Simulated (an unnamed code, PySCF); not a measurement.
# C3H9AlF2O at 3 levels of theory: results, times and hardware

C3H9AlF2O (SMILES C[O+]([AlH3-])C(F)CF) has 16 atoms, and is taken here as neutral and with spin multiplicity 1.

Neighbour distances include: Al–O 1.93 Å, C–F 1.37 Å, C–O 1.38 to 1.42 Å, C–C 1.53 Å. Single points, run with the unnamed code. Each run used 4 threads of an Arm Neoverse V1.

| Method | Basis | Energy (hartree) | Wall time | Notes |
| --- | --- | --- | --- | --- |
| r²SCAN-D4 | def2-SVP (147 functions) | −636.43326 | 2.1 s | no search from other starts |
| HF | STO-3G (48 functions) | −626.37292 | 0.20 s |  |

No ratio is drawn from the two times, since the runs differ in settings.

Another geometry was used too. Neighbour distances include: Al–O 1.98 Å, C–F 1.36 to 1.38 Å, C–O 1.37 to 1.42 Å, C–C 1.52 Å. NMR calculation with field gradients, computed with PySCF 2.14.0 (with in-house routines). Settings: pcSseg-1 (171 functions); density fitting; PBE0. Result: mean C shielding 101.4 ppm, mean H shielding 27.07 ppm, HOMO–LUMO gap 7.90 eV.

The r²SCAN-D4/def2-SVP run was launched with `dft run input.yaml --threads 4 --pin off --max-ram 7830MiB --events-out events.jsonl --progress --plain --runs-dir runs`.

Times are wall-clock times, each measured once on a shared host, where other jobs can slow it. The unnamed code was a development build of December 2026, and later builds may differ in speed. Unless noted, its times include a search for a lower state from other starts. The results hold for the settings shown, and need not be converged.
